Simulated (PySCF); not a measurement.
# The cost of calculations on C2H4BNO2

C2H4BNO2 (SMILES OB(O)C1C=N1) has 10 atoms, and is taken here as neutral and with spin multiplicity 1. An NMR calculation at the B3LYP/pcSseg-2 level (272 basis functions) finished in 56 s in PySCF, on 1 thread of an Arm Neoverse N1. Every run below took under five minutes.

Neighbour distances include: B–O 1.36 Å, C–N 1.24 to 1.56 Å, C–C 1.46 Å, B–C 1.56 Å. NMR calculations, computed with PySCF 2.14.0 (with in-house routines). Settings: pcSseg-2 (272 functions); density fitting. Hardware for each run: 1 thread of an Arm Neoverse N1.

| Method | Mean C shielding (ppm) | Mean H shielding (ppm) | HOMO–LUMO gap (eV) | Wall time |
| --- | --- | --- | --- | --- |
| BP86 | 85.9 | 27.38 | 4.88 | 70 s |
| PBE | 86.1 | 27.31 | 4.85 | 67 s |
| B3LYP | 86.0 | 27.48 | 6.81 | 56 s |
| B97-2 | 91.7 | 27.48 | 6.99 | 55 s |
| PBE0 | 90.8 | 27.30 | 7.32 | 55 s |

At the same numerical settings on the same kind of machine, PBE0 took about 0.82 times as long as PBE. A ratio under one can come from fewer iterations or a quieter host.

Times are wall-clock times, each measured once on a shared host, where other jobs can slow it. The results hold for the settings shown, and need not be converged.
